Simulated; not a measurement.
# The cost of calculations on CHBrI

CHBrI has 4 atoms, and is taken here with a charge of +1 and with spin multiplicity 1. A run at the CCSD(T)/def2-TZVPP level (143 basis functions) took 32 s, on 2 threads of an Intel Xeon Platinum 8559C (Emerald Rapids). Every run below took under a minute.

Neighbour distances: C–I 2.26 Å, C–Br 1.78 Å, I–H 1.63 Å. Single points, computed with an electronic-structure code. Settings: def2-TZVPP (143 functions); core potential. Each run used 2 threads of an Intel Xeon Platinum 8559C (Emerald Rapids).

| Method | Energy (hartree) | Correlation energy (hartree) | HOMO–LUMO gap (eV) | Wall time | Notes |
| --- | --- | --- | --- | --- | --- |
| PBE-D4 | −2909.69928 | – | – | 1.2 s |  |
| r²SCAN-D4 | −2910.21099 | – | – | 2.9 s |  |
| B3LYP-D4 | −2910.25950 | – | – | 2.0 s |  |
| PBE0-D4 | −2909.79807 | – | 3.86 | 1.7 s |  |
| ωB97M-V | −2909.94638 | – | – | 4.7 s |  |
| CCSD(T) | −2908.02668 | −0.93955 | – | 32 s | 14 frozen orbitals |

With matching settings and hardware, r²SCAN-D4 took about 2.4 times as long as PBE-D4, ωB97M-V about 3.9 times and CCSD(T) about 26 times.

The CCSD(T) run was launched with `dft run in.yaml --threads 2 --pin off --events-out ev --progress --plain --max-ram 4352MiB`.

Times are wall-clock times, each measured once on a host shared with other jobs, which makes it rough. The program was a development build of December 2026, and later builds may differ in speed. Unless noted, its times include a search for a lower state from other starts. Results belong to these settings; their convergence is not shown here.
